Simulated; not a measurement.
# How long does CCSD(T) take for C3H4CaLi?

C3H4CaLi has 9 atoms, and is taken here as neutral and with spin multiplicity 2. A run at the CCSD(T)/def2-SVP level (95 basis functions) took 28 s, on 2 threads of an Arm Neoverse V1. Every run below took under a minute.

Neighbour distances include: Ca–C 2.60 to 2.82 Å, Li–Ca 2.90 Å, C–C 1.30 to 1.34 Å, Li–C 2.10 Å. Single points, computed with an electronic-structure code. Settings: unrestricted. Each one ran with 2 threads of an Arm Neoverse V1.

| Method | Basis | Energy (hartree) | Correlation energy (hartree) | Dipole (D) | Wall time | Notes |
| --- | --- | --- | --- | --- | --- | --- |
| PBE0 | def2-TZVPD (200 functions) | −801.46778 | – | 4.22 | 14 s | also forces |
| MP2 | def2-TZVPP (204 functions) | −800.86427 | −0.73469 | – | 16 s | 8 frozen orbitals |
| CCSD(T) | def2-SVP (95 functions) | −800.50222 | −0.59670 | – | 28 s | 8 frozen orbitals |

No ratio to PBE0/def2-TZVPD is drawn for MP2/def2-TZVPP or CCSD(T)/def2-SVP, since the runs differ in settings.

The CCSD(T)/def2-SVP run was launched with `dft run input.yaml --threads 2 --pin off --max-ram 4350MiB --events-out events.jsonl --progress --plain --runs-dir runs`.

Times are wall-clock times, each measured once on a shared host, where other jobs can slow it. The program was a development build of December 2026, and later builds may differ in speed. Unless noted, its times include a search for a lower state from other starts. Results belong to these settings; their convergence is not shown here.
